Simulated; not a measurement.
# ZrAg4Se3 at 2 levels of theory: results, times and hardware

The system is a crystal of composition ZrAg4Se3. A run at the r²SCAN level (8 atoms, 12×12×4 k mesh) needed 38 s, on 1 thread of an AMD EPYC 9R45 (Zen 5). Every run below took under a minute.

Cell: 8 atoms, space group P-3m1, edges of 3.635, 3.635 and 15.050 Å, angles of 90°, 90° and 120°, 21.53 Å³ per atom. Single points with forces and stress, computed with an electronic-structure code. Settings: no spin polarisation. Each run used 1 thread of an AMD EPYC 9R45 (Zen 5).
- PBE (plane waves to 420 eV with PAW; 6×6×2 mesh): 4.1 s; no gap, pressure 0.1 GPa, largest force 0.042 eV/Å
- r²SCAN (plane waves to 500 eV with PAW; 12×12×4 mesh): 38 s; no gap, pressure −1.1 GPa, largest force 0.145 eV/Å

No cost ratio is given, since the runs differ in settings.

The r²SCAN run was launched with `dft run input.yaml --threads 1 --pin off --max-ram 2560MiB --backend cpu --events-out ev --progress --plain --runs-dir out`.

Each time is the wall time of a single run on a shared host, where other jobs can slow it. The times of the program are those of a development build of December 2026. The results hold for the settings shown, and need not be converged.
